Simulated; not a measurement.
# The cost of calculations on Co3SnN

The system is a crystal of composition Co3SnN. A relaxation of cell and atoms at the r²SCAN level (5 atoms, 10×10×10 k mesh) finished in 5.7 min, on 1 thread of an Arm Neoverse V1. Every run below took under ten minutes.

Starting cell: 5 atoms, space group Pm-3m, edges of 3.798 Å, angles of 90°, 10.96 Å³ per atom. Relaxation of cell and atoms, run with an electronic-structure code. Further output: populations. Settings: plane waves to 500 eV with PAW; a 10×10×10 k mesh; spin-polarised. r²SCAN took 5.7 min on 1 thread of an Arm Neoverse V1. Result: relaxed volume 11.34 Å³/atom, no gap, net moment 3.58 μB.

Starting cell: 5 atoms, space group Pm-3m, edges of 3.763 Å, angles of 90°, 10.65 Å³ per atom. Relaxation of cell and atoms, computed with an electronic-structure code. Further output: populations. Settings: plane waves to 420 eV with PAW; a 10×10×10 k mesh; spin-polarised. PBEsol took 1.9 min on 1 thread of an Arm Neoverse V2. Result: relaxed volume 10.94 Å³/atom, no gap, net moment 2.10 μB.

The r²SCAN run was launched with `dft run input.yaml --threads 1 --pin off --max-ram 2560MiB --backend cpu --events-out ev --progress --plain --runs-dir out`.

Times are wall-clock times, each measured once on a host shared with other jobs, which makes it rough. The program was a development build of December 2026, and later builds may differ in speed. With spin, its times can include a search for a lower state. Some runs may not have reached the lowest state. The results hold for the settings shown, and need not be converged.
